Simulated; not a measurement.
# The cost of calculations on GaSi2H6O2F

GaSi2H6O2F has 12 atoms, and is taken here as neutral and with spin multiplicity 1. A run at the r²SCAN-D4/def2-SVP level (140 basis functions) needed 1.8 s, on 2 threads of an Intel Xeon 6975P-C (Granite Rapids). Every run below took under ten seconds.

Neighbour distances include: Ga–Si 2.69 Å, Ga–F 2.20 Å, Ga–O 1.87 Å, Si–F 1.76 Å. Single points, computed with an electronic-structure code. Each one ran with 2 threads of an Intel Xeon 6975P-C (Granite Rapids).

| Method | Basis | Energy (hartree) | HOMO–LUMO gap (eV) | Wall time | Notes |
| --- | --- | --- | --- | --- | --- |
| r²SCAN-D4 | def2-SVP (140 functions) | −2757.13525 | 6.39 | 1.8 s | no search from other starts |
| HF | STO-3G (57 functions) | −2721.42679 | – | 0.34 s |  |

No ratio is drawn from the two times, since the runs differ in settings.

The r²SCAN-D4/def2-SVP run was launched with `dft run input.yaml --threads 2 --pin off --max-ram 6090MiB --events-out events.jsonl --progress --plain --runs-dir runs`.

Each time is the wall time of a single run on a shared host, where other jobs can slow it. The times of the program are those of a development build of December 2026. Unless noted, its times include a search for a lower state from other starts. Results belong to these settings; their convergence is not shown here.
